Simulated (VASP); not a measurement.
# Timings for Am: PBE and r²SCAN

The system is a crystal of composition Am. A run at the r²SCAN level (2 atoms, 6×6×6 k mesh) finished in 8.9 min in VASP, with 1 MPI rank on an AMD EPYC 9R14 (Zen 4). Every run below took under ten minutes.

Cell: 2 atoms, space group Im-3m, edges of 4.010 Å, angles of 90°, 32.24 Å³ per atom. Single points with populations, computed with VASP 6.6.1. Settings: a 6×6×6 k mesh; spin-polarised.

| Method | Basis | Gap (eV) | Pressure (GPa) | Net moment (μB) | Wall time | Hardware |
| --- | --- | --- | --- | --- | --- | --- |
| PBE | PAW (Am), 510 eV | none | −5.9 | 6.20 | 2.8 min | 1 MPI rank, Intel Xeon Platinum 8488C (Sapphire Rapids) |
| r²SCAN | PAW (Am), 800 eV | none | −1.8 | 0.00 | 8.9 min | 1 MPI rank, AMD EPYC 9R14 (Zen 4) |

No ratio is drawn from the two times, since the runs differ in hardware and settings. The time of r²SCAN includes a first step with PBE, which took 2.1 min. A busy host probably lengthened the run of PBE.

Each step of the r²SCAN run was launched with `mpirun -np 1 vasp_std > vasp.out`.

Each time is the wall time of a single run on a shared host, where other jobs can slow it. Some runs may not have reached the lowest state. Results belong to these settings; their convergence is not shown here.
